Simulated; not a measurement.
# What PBEsol and HSE06 cost for Ba7Sn8GeO24

The system is a supercell of composition Ba7Sn8GeO24 with a charge of +1 per cell. A run at the HSE06 level (40 atoms, 1×1×1 shifted k mesh) finished in 78 s, on one NVIDIA H100 GPU and 2 threads of an AMD EPYC 7R13 (Zen 3). Every run below took under five minutes.

Cell: 40 atoms, edges of 8.244 Å, angles of 90°, 14.01 Å³ per atom. Single point with forces, populations and analysis of states, run with an electronic-structure code. Settings: plane waves to 420 eV with PAW; a 1×1×1 shifted k mesh; spin-polarised; symmetry off. HSE06 took 78 s on one NVIDIA H100 GPU and 2 threads of an AMD EPYC 7R13 (Zen 3). Result: gap 1.99 eV, largest force 0.394 eV/Å, net moment 1.00 μB.

Starting cell: 40 atoms, edges of 8.244 Å, angles of 90°, 14.01 Å³ per atom. Its atoms' positions may differ from those above. Relaxation of the atoms, computed with an electronic-structure code. Further output: populations. Settings: plane waves to 420 eV with PAW; a 1×1×1 shifted k mesh; spin-polarised; symmetry off. PBEsol took 2.1 min on one NVIDIA H100 GPU and 2 threads of an AMD EPYC 7R13 (Zen 3). Result: gap 0.68 eV, net moment 1.00 μB.

The HSE06 run was launched with `dft run in.yaml --threads 2 --pin off --max-ram 30400MiB --runs-dir r --events-out ev --progress --plain --backend cuda --devices 0, --max-vram 18GiB`.

Each time is the wall time of a single run on a host shared with other jobs, which makes it rough. Other jobs may have used the GPU too. The times of the program are those of a development build of December 2026. With spin, its times can include a search for a lower state. Gaps lie between the cell's highest filled and lowest empty level on the k mesh. The 1×1×1 mesh is coarse, and a denser one would cost more. The results hold for the settings shown, and need not be converged.
